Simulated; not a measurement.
# How long does CCSD(T) take for CHBSn?

CHBSn (SMILES B=[C]=[Sn]) has 4 atoms, and is taken here as neutral and with spin multiplicity 1. A run at the CCSD(T)/def2-TZVPP level (126 basis functions) needed 14 s, on 1 thread of an Intel Xeon Platinum 8259CL (Cascade Lake). Every run below took under a minute.

Neighbour distances: Sn–C 1.96 Å, B–C 1.37 Å, B–H 1.19 Å. Single points, computed with an electronic-structure code. Settings: core potential. Hardware for each run: 1 thread of an Intel Xeon Platinum 8259CL (Cascade Lake).

| Method | Basis | Energy (hartree) | Correlation energy (hartree) | HOMO–LUMO gap (eV) | Dipole (D) | Wall time | Notes |
| --- | --- | --- | --- | --- | --- | --- | --- |
| PBE0 | def2-TZVPD (139 functions) | −277.71146 | – | 4.09 | 1.76 | 4.2 s | also forces |
| CCSD(T) | def2-TZVPP (126 functions) | −276.99508 | −0.57677 | – | – | 14 s | 6 frozen orbitals |

No cost ratio is given, since the runs differ in settings.

Another geometry was used too. Neighbour distances: Sn–C 1.99 Å, B–C 1.37 Å, B–H 1.15 Å. Single point, computed with an electronic-structure code. Settings: def2-SVP (59 functions); no search from other starts; core potential. r²SCAN-D4 took 1.3 s on 1 thread of an Intel Xeon Platinum 8259CL (Cascade Lake). Result: energy −277.75349 hartree.

The CCSD(T)/def2-TZVPP run was launched with `dft run input.yaml --threads 1 --pin off --max-ram 2610MiB --events-out events.jsonl --progress --plain --runs-dir runs`.

Times are wall-clock times, each measured once on a shared host, where other jobs can slow it. The times of the program are those of a development build of December 2026. Unless noted, its times include a search for a lower state from other starts. Results belong to these settings; their convergence is not shown here.
